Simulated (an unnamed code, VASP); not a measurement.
# The cost of calculations on Na2ZnSe2

The system is a crystal of composition Na2ZnSe2. A relaxation of cell and atoms at the r²SCAN+rVV10 level (5 atoms, 8×8×8 k mesh) finished in 12 min in the unnamed code, on 2 threads of an Arm Neoverse V2.

Starting cell: 5 atoms, space group R-3m, edges of 11.472 Å, angles of 17.5°, 23.74 Å³ per atom. Relaxation of cell and atoms, run with the unnamed code. Settings: plane waves to 500 eV with PAW; an 8×8×8 k mesh; no spin polarisation. r²SCAN+rVV10 took 12 min on 2 threads of an Arm Neoverse V2. Result: relaxed volume 26.88 Å³/atom, gap 0.66 eV.

The cell is the same as at the start above. Single point with forces, stress and fields on a grid, run with VASP 6.6.1. Settings: plane waves to 500 eV with PAW (Na_pv, Se, Zn); a 6×6×6 k mesh; no spin polarisation; PBEsol. Result: no gap, pressure 0.1 GPa, largest force 0.006 eV/Å.

The r²SCAN+rVV10 run was launched with `dft run input.yaml --threads 2 --pin off --max-ram 2211MiB --backend cpu --events-out ev --progress --plain --runs-dir out`.

Each time is the wall time of a single run on a shared host, where other jobs can slow it. The unnamed code was a development build of December 2026, and later builds may differ in speed. Gaps are read on the k mesh, which can miss the band edges. Results belong to these settings; their convergence is not shown here.
